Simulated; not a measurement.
# NaIn26P26 at 2 levels of theory: results, times and hardware

The system is a supercell of composition NaIn26P26. A run at the HSE06 level (53 atoms, 1×1×1 shifted k mesh) needed 2.5 min, on one NVIDIA H100 GPU and 2 threads of an AMD EPYC 7R13 (Zen 3), building on an earlier run. Every run below took under five minutes.

Cell: 53 atoms, edges of 12.533 Å, angles of 60°, 26.27 Å³ per atom. Single points with forces, run with an electronic-structure code. Settings: spin-polarised; total moment held. Each one ran with one NVIDIA H100 GPU and 2 threads of an AMD EPYC 7R13 (Zen 3).
- r²SCAN (plane waves to 500 eV with PAW (an earlier set); 2×2×2 shifted mesh): 22 s; gap 0.03 eV, largest force 0.206 eV/Å, net moment 1.00 μB
- HSE06 (plane waves to 420 eV with PAW (an earlier set); 1×1×1 shifted mesh; started from an earlier run; also populations, field gradients and analysis of states): 2.5 min; largest force 0.468 eV/Å

No cost ratio is given, since the runs differ in settings. At one k point in this cell, the results of HSE06 may be off.

Times are wall-clock times, each measured once on a shared host, where other jobs can slow it. Other jobs may have used the GPU too. The times of the program are those of a development build of December 2026. With spin, its times can include a search for a lower state. Gaps lie between the cell's highest filled and lowest empty level on the k mesh. The results hold for the settings shown, and need not be converged.
